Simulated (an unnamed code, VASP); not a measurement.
# The cost of calculations on Sn14Ge10

The system is an interface cell of composition Sn14Ge10. A run at the HSE06 level (24 atoms, 4×4×1 k mesh) finished in 96 s in the unnamed code, on one NVIDIA H100 GPU and 5 threads of an AMD EPYC 7R13 (Zen 3).

Cell: 24 atoms, edges of 4.624, 4.624 and 41.933 Å, angles of 90°, 90° and 120°. Single points with forces, populations and analysis of states, run with the unnamed code. Settings: a 4×4×1 k mesh; no spin polarisation. Each one ran with one NVIDIA H100 GPU and 5 threads of an AMD EPYC 7R13 (Zen 3).

| Method | Basis | Gap (eV) | Largest force (eV/Å) | Wall time | Notes |
| --- | --- | --- | --- | --- | --- |
| r²SCAN | PAW, 500 eV | none | 0.063 | 30 s | also fields on a grid |
| HSE06 | PAW, 420 eV | none | 0.107 | 96 s |  |

No ratio is drawn from the two times, since the runs differ in settings.

The cell is the same as above. Single points with forces and stress, run with VASP 6.6.1. Settings: no spin polarisation.

| Method | Basis | k mesh | Gap (eV) | Largest force (eV/Å) | Hardware | Notes |
| --- | --- | --- | --- | --- | --- | --- |
| PBEsol | PAW (Ge_d, Sn_d), 410 eV | 6×6×1 | 0.06 | 0.028 | 1 MPI rank, Intel Xeon |  |
| r²SCAN | PAW (Ge_d, Sn_d), 450 eV | 4×4×1 | none | 0.073 | 1 MPI rank, Intel Xeon (Emerald Rapids) | also fields on a grid |

The HSE06 run was launched with `dft run in.yaml --threads 5 --pin off --max-ram 61750MiB --runs-dir r --events-out ev --progress --plain --backend cuda --devices 0, --max-vram 37GiB`.

Times are wall-clock times, each measured once on a shared host, where other jobs can slow it. Other jobs may have used the GPU too. The times of the unnamed code are those of a development build of December 2026. Gaps lie between the cell's highest filled and lowest empty level on the k mesh. The results hold for the settings shown, and need not be converged.
